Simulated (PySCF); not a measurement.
# What HF and ωB97X cost for C2H6BF2O3

C2H6BF2O3 (SMILES CC(F)O[B-](O)(O)F) has 14 atoms, and is taken here with a charge of −1 and with spin multiplicity 1. A run at the ωB97X-D3(BJ)/ma-def2-TZVP level (316 basis functions) needed 23 s in PySCF, on 1 thread of an Arm Neoverse V1. Every run below took under a minute.

Neighbour distances include: C–F 1.43 Å, C–O 1.34 Å, B–F 1.43 Å, B–O 1.44 to 1.52 Å. Single points, run with PySCF 2.14.0 (with in-house routines). Settings: density fitting. Each one ran with 1 thread of an Arm Neoverse V1.

| Method | Basis | Energy (hartree) | HOMO–LUMO gap (eV) | Wall time | Notes |
| --- | --- | --- | --- | --- | --- |
| HF | def2-SV(P) (124 functions) | −527.16245 | 15.90 | 1.5 s |  |
| ωB97X-D3(BJ) | ma-def2-TZVP (316 functions) | −530.71497 | 10.74 | 23 s | continuum solvent, dichloromethane |

No ratio is drawn from the two times, since the runs differ in settings.

Each time is the wall time of a single run on a host shared with other jobs, which makes it rough. Results belong to these settings; their convergence is not shown here.
